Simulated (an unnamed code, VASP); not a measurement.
Cd2SiS4: results and run times by method

The system is a crystal of composition Cd2SiS4. A relaxation of cell and atoms at the r²SCAN+rVV10 level (7 atoms, 4×4×6 k mesh) took 46 min in VASP, with 1 MPI rank on an Intel Xeon.

Starting cell: 7 atoms, space group Cmmm, edges of 6.543, 6.543 and 3.514 Å, angles of 90°, 90° and 105.6°, 20.70 Å³ per atom. Relaxation of cell and atoms, computed with VASP 6.6.1. Settings: plane waves to 600 eV with PAW (Cd, S, Si); a 4×4×6 k mesh; no spin polarisation. r²SCAN+rVV10 took 46 min with 1 MPI rank on an Intel Xeon. Result: relaxed volume 21.02 Å³/atom, gap 0.80 eV.

The time of r²SCAN+rVV10 includes a first step with PBE, which took 88 s.

Starting cell: 7 atoms, space group P1, edges of 6.367, 6.658 and 3.545 Å, angles of 88.7°, 90.5° and 106.6°, 20.57 Å³ per atom. Relaxation of cell and atoms, computed with the unnamed code. Settings: plane waves to 420 eV with PAW; a 4×4×6 k mesh; no spin polarisation; PBEsol. Result: relaxed volume 20.69 Å³/atom, gap 0.23 eV.

Each step of the r²SCAN+rVV10 run was launched with:
    mpirun -np 1 vasp_std > vasp.out

Each time is the wall time of a single run on a host shared with other jobs, which makes it rough. The unnamed code was a development build of December 2026. Gaps are read on the k mesh, which can miss the band edges. The results hold for the settings shown, and need not be converged.
